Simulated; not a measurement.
# What PBE and r²SCAN cost for Ag2F

The system is a crystal of composition Ag2F. A relaxation of cell and atoms at the r²SCAN level (3 atoms, 18×18×8 k mesh) took 3.2 min, on 1 thread of an Arm Neoverse V1.

Starting cell: 3 atoms, space group P-3m1, edges of 3.034, 3.034 and 5.815 Å, angles of 90°, 90° and 120°, 15.45 Å³ per atom. Relaxations of cell and atoms, run with an electronic-structure code. Settings: an 18×18×8 k mesh; no spin polarisation.
- PBE (plane waves to 420 eV with PAW; also fields on a grid): 2.2 min on 1 thread of an Arm Neoverse N1; relaxed volume 15.51 Å³/atom, no gap
- r²SCAN (plane waves to 500 eV with PAW): 3.2 min on 1 thread of an Arm Neoverse V1; relaxed volume 14.83 Å³/atom, no gap

No ratio is drawn from the two times, since the runs differ in hardware and settings.

The r²SCAN run was launched with `dft run input.yaml --threads 1 --pin off --max-ram 2560MiB --backend cpu --events-out ev --progress --plain --runs-dir out`.

Times are wall-clock times, each measured once on a shared host, where other jobs can slow it. The times of the program are those of a development build of December 2026. Results belong to these settings; their convergence is not shown here.
